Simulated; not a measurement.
# The cost of calculations on PbSO3

The system is a crystal of composition PbSO3. A run at the HSE06 level (10 atoms, 4×4×4 k mesh) took 78 s, on one NVIDIA H100 GPU and 2 threads of an AMD EPYC 7R13 (Zen 3). Every run below took under five minutes.

Cell: 10 atoms, space group P2_1/m, edges of 4.489, 5.311 and 6.275 Å, angles of 90°, 105.5° and 90°, 14.42 Å³ per atom. Single points with forces, stress and bands on a path, run with an electronic-structure code. Settings: no spin polarisation.
- PBE (plane waves to 420 eV with PAW; 6×6×4 mesh): 14 s on 2 threads of an AMD EPYC 7R13 (Zen 3); gap 3.39 eV, pressure 5.7 GPa, largest force 0.627 eV/Å
- r²SCAN (plane waves to 500 eV with PAW; 6×6×4 mesh): 21 s on 2 threads of an AMD EPYC 7R13 (Zen 3); gap 3.83 eV, pressure 1.2 GPa, largest force 0.074 eV/Å
- HSE06 (plane waves to 420 eV with PAW; 4×4×4 mesh): 78 s on one NVIDIA H100 GPU and 2 threads of an AMD EPYC 7R13 (Zen 3); gap 4.52 eV, pressure 0.7 GPa, largest force 0.588 eV/Å
- PBE0 (plane waves to 420 eV with PAW; 4×4×4 mesh): 86 s on one NVIDIA H100 GPU and 2 threads of an AMD EPYC 7R13 (Zen 3); gap 5.24 eV, pressure 0.6 GPa, largest force 0.586 eV/Å

No ratio to PBE is drawn for r²SCAN, HSE06 or PBE0, since the runs differ in hardware or settings.

Starting cell: 10 atoms, space group P2_1/m, edges of 4.481, 5.325 and 6.317 Å, angles of 90°, 105.8° and 90°, 14.50 Å³ per atom. Relaxation of cell and atoms, computed with an electronic-structure code. Further output: fields on a grid. Settings: plane waves to 500 eV with PAW; a 6×4×4 k mesh; no spin polarisation. r²SCAN+rVV10 took 75 s on 4 threads of an Arm Neoverse V1. Result: relaxed volume 14.43 Å³/atom, gap 3.80 eV.

The r²SCAN+rVV10 run was launched with `dft run input.yaml --threads 4 --pin off --max-ram 4608MiB --backend cpu --events-out ev --progress --plain --runs-dir out`.

Each time is the wall time of a single run on a host shared with other jobs, which makes it rough. Other jobs may have used the GPU too. The program was a development build of December 2026, and later builds may differ in speed. Gaps are read on the k mesh, which can miss the band edges. The results hold for the settings shown, and need not be converged.
